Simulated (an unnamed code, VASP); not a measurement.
# W2SeS3: PBEsol and r²SCAN

The system is a crystal of composition W2SeS3. A relaxation of cell and atoms at the r²SCAN+rVV10 level (6 atoms, 6×6×6 k mesh) finished in 4.6 min in the unnamed code, on 2 threads of an Intel Xeon at 2.5 GHz (Skylake/Cascade Lake).

Starting cell: 6 atoms, space group R-3m, edges of 5.843 Å, angles of 60.7°, 23.90 Å³ per atom. Relaxation of cell and atoms, run with the unnamed code. Settings: plane waves to 500 eV with PAW; a 6×6×6 k mesh; no spin polarisation. r²SCAN+rVV10 took 4.6 min on 2 threads of an Intel Xeon at 2.5 GHz (Skylake/Cascade Lake). Result: relaxed volume 28.22 Å³/atom, no gap.

The cell is the same as at the start above. Single point with forces and stress, run with VASP 6.6.1. Settings: plane waves to 500 eV with PAW (S, Se, W_sv); a 4×4×4 k mesh; no spin polarisation; PBEsol with 1 MPI rank on an Intel Xeon. Result: no gap, pressure 0.1 GPa, largest force 0.050 eV/Å.

The r²SCAN+rVV10 run was launched with `dft run input.yaml --threads 2 --pin off --max-ram 2211MiB --backend cpu --events-out ev --progress --plain --runs-dir out`.

Times are wall-clock times, each measured once on a host shared with other jobs, which makes it rough. The times of the unnamed code are those of a development build of December 2026. Results belong to these settings; their convergence is not shown here.
